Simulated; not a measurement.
CHBeGeO: results and run times by method

CHBeGeO has 5 atoms, and is taken here with a charge of +1 and with spin multiplicity 3, which need not be its ground state. A run at the r²SCAN-D4/def2-SVP level (74 basis functions) needed 2.9 s, on 2 threads of an Intel Xeon at 2.5 GHz (Skylake/Cascade Lake).

Neighbour distances include: Ge–O 1.71 Å, Be–Ge 2.56 Å, C–O 1.35 Å, Be–O 1.82 Å. Single points, run with an electronic-structure code. Settings: unrestricted. Hardware for each run: 2 threads of an Intel Xeon at 2.5 GHz (Skylake/Cascade Lake).

Method     Basis                    Energy (hartree)  Wall time  Notes
r²SCAN-D4  def2-SVP (74 functions)  −2204.84342       2.9 s      no search from other starts
HF         STO-3G (34 functions)    −2177.73198       1.5 s

No cost ratio is given, since the runs differ in settings.

The r²SCAN-D4/def2-SVP run was launched with:
    dft run input.yaml --threads 2 --pin off --max-ram 4350MiB --events-out events.jsonl --progress --plain --runs-dir runs

Each time is the wall time of a single run on a host shared with other jobs, which makes it rough. The times of the program are those of a development build of December 2026. Unless noted, its times include a search for a lower state from other starts. The results hold for the settings shown, and need not be converged.
